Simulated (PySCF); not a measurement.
# How long does CAM-B3LYP take for C5H10O2S?

C5H10O2S (SMILES CSC1OCCCO1) has 18 atoms, and is taken here as neutral and with spin multiplicity 1. A run at the CAM-B3LYP/def2-SVPD level (253 basis functions) took 70 s in PySCF, on 1 thread of an Intel Xeon at 2.5 GHz. Every run below took under five minutes.

Neighbour distances: C–S 1.80 to 1.86 Å, C–O 1.38 to 1.42 Å, C–C 1.52 Å, C–H 1.10 to 1.11 Å. NMR calculation with field gradients, computed with PySCF 2.14.0 (with in-house routines). Settings: pcSseg-1 (193 functions); density fitting; continuum solvent, chloroform. WP04 took 1.7 min on 1 thread of an Intel Xeon at 2.5 GHz. Result: mean C shielding 115.4 ppm, mean H shielding 28.53 ppm, HOMO–LUMO gap 6.58 eV.

The geometry is the same as above. Single point, computed with PySCF 2.14.0 (with in-house routines). Settings: def2-SVPD (253 functions); density fitting; continuum solvent, chloroform. CAM-B3LYP took 70 s on 1 thread of an Intel Xeon at 2.5 GHz. Result: energy −744.67274 hartree, HOMO–LUMO gap 9.13 eV, dipole 2.59 D.

Times are wall-clock times, each measured once on a shared host, where other jobs can slow it. The results hold for the settings shown, and need not be converged.
